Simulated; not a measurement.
SnSi4H12 at 11 levels of theory: results, times and hardware

SnSi4H12 (SMILES [SiH3][Sn]([SiH3])([SiH3])[SiH3]) has 17 atoms, and is taken here as neutral and with spin multiplicity 1. A run at the CCSD(T)/def2-TZVPP level (386 basis functions) took 17 s, on one NVIDIA H100 GPU and 2 threads of an AMD EPYC 7R13 (Zen 3).

Neighbour distances: Sn–Si 2.56 Å, Si–H 1.49 Å. Single points, run with an electronic-structure code. Settings: core potential. Each one ran with one NVIDIA H100 GPU and 2 threads of an AMD EPYC 7R13 (Zen 3).

Method      Basis                       Energy (hartree)  Correlation energy (hartree)  HOMO–LUMO gap (eV)  Wall time  Notes
LDA         def2-TZVPP (386 functions)  −1374.43212       –                             5.16                3.6 s
revPBE-D4   def2-TZVPP (386 functions)  −1379.36881       –                             5.40                3.0 s
B97M-V      def2-TZVPP (386 functions)  −1379.22970       –                             5.87                4.4 s
r²SCAN-D4   def2-TZVPP (386 functions)  −1379.50036       –                             5.91                6.0 s      also forces
HSE06-D4    def2-TZVPP (386 functions)  −1379.02128       –                             6.41                5.5 s
PBE0-D4     def2-TZVPP (386 functions)  −1379.05168       –                             7.16                4.3 s
r²SCANh-D4  def2-TZVPP (386 functions)  −1379.48486       –                             6.54                3.8 s
B2PLYP      def2-TZVPP (386 functions)  −1378.81575       –                             –                   5.0 s      24 frozen orbitals
MP2         def2-QZVPP (722 functions)  −1377.25790       −1.10339                      –                   7.5 s      24 frozen orbitals
RPA@PBE     def2-TZVPP (386 functions)  −1377.56864       −1.53906                      –                   3.3 s      24 frozen orbitals
CCSD(T)     def2-TZVPP (386 functions)  −1377.08707       −0.96972                      –                   17 s       24 frozen orbitals

No ratio to LDA/def2-TZVPP is drawn for the higher levels, because of different settings or a GPU on a shared host.

The CCSD(T)/def2-TZVPP run was launched with:
    dft run in.yaml --threads 2 --pin off --events-out ev --progress --plain --max-ram 22528MiB --backend cuda --devices 0, --max-vram 18GiB

Times are wall-clock times, each measured once on a shared host, where other jobs can slow it. Other jobs may have used the GPU too. The program was a development build of December 2026, and later builds may differ in speed. Unless noted, its times include a search for a lower state from other starts. Results belong to these settings; their convergence is not shown here.
